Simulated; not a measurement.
# GaSnSiH3O: results and run times by method

GaSnSiH3O (SMILES [O]1[SiH]=[SnH][GaH]1) has 7 atoms, and is taken here as neutral and with spin multiplicity 1. A run at the r²SCAN-D4/def2-SVP level (105 basis functions) finished in 2.3 s, on 2 threads of an Intel Xeon Platinum 8259CL (Cascade Lake). Every run below took under ten seconds.

Neighbour distances include: Ga–Sn 2.67 Å, Sn–Si 2.62 Å, Ga–O 2.04 Å, Si–O 1.56 Å. Single points, computed with an electronic-structure code. Each run used 2 threads of an Intel Xeon Platinum 8259CL (Cascade Lake).

| Method | Basis | Energy (hartree) | HOMO–LUMO gap (eV) | Wall time | Notes |
| --- | --- | --- | --- | --- | --- |
| r²SCAN-D4 | def2-SVP (105 functions) | −2505.30201 | 2.29 | 2.3 s | no search from other starts; core potential |
| HF | STO-3G (62 functions) | −8225.31874 | – | 2.0 s |  |

No ratio is drawn from the two times, since the runs differ in settings.

The r²SCAN-D4/def2-SVP run was launched with `dft run input.yaml --threads 2 --pin off --max-ram 4350MiB --events-out events.jsonl --progress --plain --runs-dir runs`.

Times are wall-clock times, each measured once on a host shared with other jobs, which makes it rough. The program was a development build of December 2026, and later builds may differ in speed. Unless noted, its times include a search for a lower state from other starts. Results belong to these settings; their convergence is not shown here.
